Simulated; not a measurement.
# OsIr at 2 levels of theory: results, times and hardware

The system is a crystal of composition OsIr. A relaxation of cell and atoms at the r²SCAN level (2 atoms, 6×6×6 k mesh) finished in 7.2 s, on 1 thread of an Arm Neoverse V2. Every run below took under ten seconds.

Starting cell: 2 atoms, space group Fm-3m, edges of 3.436 Å, angles of 60°, 14.34 Å³ per atom. Relaxations of cell and atoms, computed with an electronic-structure code. Settings: a 6×6×6 k mesh; no spin polarisation.
- PBE (plane waves to 420 eV with PAW): 5.1 s on 1 thread of an Intel Xeon Platinum 8488C (Sapphire Rapids); relaxed volume 16.91 Å³/atom, no gap
- r²SCAN (plane waves to 500 eV with PAW): 7.2 s on 1 thread of an Arm Neoverse V2; relaxed volume 16.54 Å³/atom, no gap

No cost ratio is given, since the runs differ in hardware and settings.

The r²SCAN run was launched with `dft run input.yaml --threads 1 --pin off --max-ram 3072MiB --backend cpu --events-out ev --progress --plain --runs-dir out`.

Times are wall-clock times, each measured once on a shared host, where other jobs can slow it. The program was a development build of December 2026, and later builds may differ in speed. The results hold for the settings shown, and need not be converged.
